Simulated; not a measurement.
# The cost of calculations on InSiNH8O3

InSiNH8O3 has 14 atoms, and is taken here as neutral and with spin multiplicity 1. A run at the r²SCAN-D4/def2-SVP level (140 basis functions) finished in 4.8 s, on 2 threads of an Arm Neoverse V1. Every run below took under ten seconds.

Neighbour distances include: In–Si 2.95 Å, In–O 2.12 to 2.48 Å, In–N 2.40 Å, Si–O 1.58 to 1.68 Å. Single points, computed with an electronic-structure code. Each one ran with 2 threads of an Arm Neoverse V1.

| Method | Basis | Energy (hartree) | HOMO–LUMO gap (eV) | Wall time | Notes |
| --- | --- | --- | --- | --- | --- |
| r²SCAN-D4 | def2-SVP (140 functions) | −764.61455 | 6.53 | 4.8 s | no search from other starts; core potential |
| HF | STO-3G (64 functions) | −6248.50928 | – | 0.89 s |  |

No ratio is drawn from the two times, since the runs differ in settings.

The r²SCAN-D4/def2-SVP run was launched with `dft run input.yaml --threads 2 --pin off --max-ram 6090MiB --events-out events.jsonl --progress --plain --runs-dir runs`.

Each time is the wall time of a single run on a host shared with other jobs, which makes it rough. The program was a development build of December 2026, and later builds may differ in speed. Unless noted, its times include a search for a lower state from other starts. Results belong to these settings; their convergence is not shown here.
